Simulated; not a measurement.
# What HF and r²SCAN cost for BSiH4SF

BSiH4SF (SMILES BF.[SiH2]=S) has 8 atoms, and is taken here as neutral and with spin multiplicity 1. A run at the r²SCAN-D4/def2-SVP level (84 basis functions) finished in 1.8 s, on 2 threads of an Intel Xeon at 2.5 GHz (Skylake/Cascade Lake). Every run below took under ten seconds.

Neighbour distances: Si–S 1.99 Å, B–F 1.31 Å, Si–H 1.45 Å, B–H 1.17 to 1.18 Å. No bond of normal length joins BH2F and SiH2S, which come within 2.66 Å. Single points, run with an electronic-structure code. Each one ran with 2 threads of an Intel Xeon at 2.5 GHz (Skylake/Cascade Lake).
- r²SCAN-D4 (def2-SVP, 84 functions; no search from other starts): 1.8 s; energy −814.37643 hartree
- HF (STO-3G, 32 functions): 0.35 s; energy −803.49664 hartree

No ratio is drawn from the two times, since the runs differ in settings.

The r²SCAN-D4/def2-SVP run was launched with `dft run input.yaml --threads 2 --pin off --max-ram 4350MiB --events-out events.jsonl --progress --plain --runs-dir runs`.

Each time is the wall time of a single run on a shared host, where other jobs can slow it. The times of the program are those of a development build of December 2026. Unless noted, its times include a search for a lower state from other starts. Results belong to these settings; their convergence is not shown here.
